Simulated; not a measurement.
# The cost of calculations on H2TeCl

H2TeCl (SMILES [Cl-].[TeH2]) has 4 atoms, and is taken here with a charge of −1 and with spin multiplicity 1. A run at the CCSD(T)/def2-TZVPPD level (144 basis functions) needed 11 s, on 2 threads of an Arm Neoverse V1. Every run below took under a minute.

Neighbour distances: Te–H 1.65 to 1.72 Å. No bond of normal length joins Cl and H2Te, which come within 4.44 Å. Single points, computed with an electronic-structure code. Settings: def2-TZVPPD (144 functions); core potential. Each run used 2 threads of an Arm Neoverse V1.

| Method | Energy (hartree) | Correlation energy (hartree) | HOMO–LUMO gap (eV) | Wall time | Notes |
| --- | --- | --- | --- | --- | --- |
| PBE-D4 | −729.30340 | – | – | 1.4 s |  |
| r²SCAN-D4 | −729.57218 | – | – | 2.9 s |  |
| B3LYP-D4 | −729.61913 | – | – | 2.0 s |  |
| PBE0-D4 | −729.35714 | – | 3.54 | 1.8 s |  |
| ωB97M-V | −729.43949 | – | – | 6.5 s |  |
| CCSD(T) | −728.43232 | −0.70905 | – | 11 s | 9 frozen orbitals |

With matching settings and hardware, r²SCAN-D4 took about 2.1 times as long as PBE-D4, ωB97M-V about 4.8 times and CCSD(T) about 7.8 times.

The CCSD(T) run was launched with `dft run in.yaml --threads 2 --pin off --events-out ev --progress --plain --max-ram 5222MiB`.

Times are wall-clock times, each measured once on a host shared with other jobs, which makes it rough. The times of the program are those of a development build of December 2026. Unless noted, its times include a search for a lower state from other starts. The results hold for the settings shown, and need not be converged.
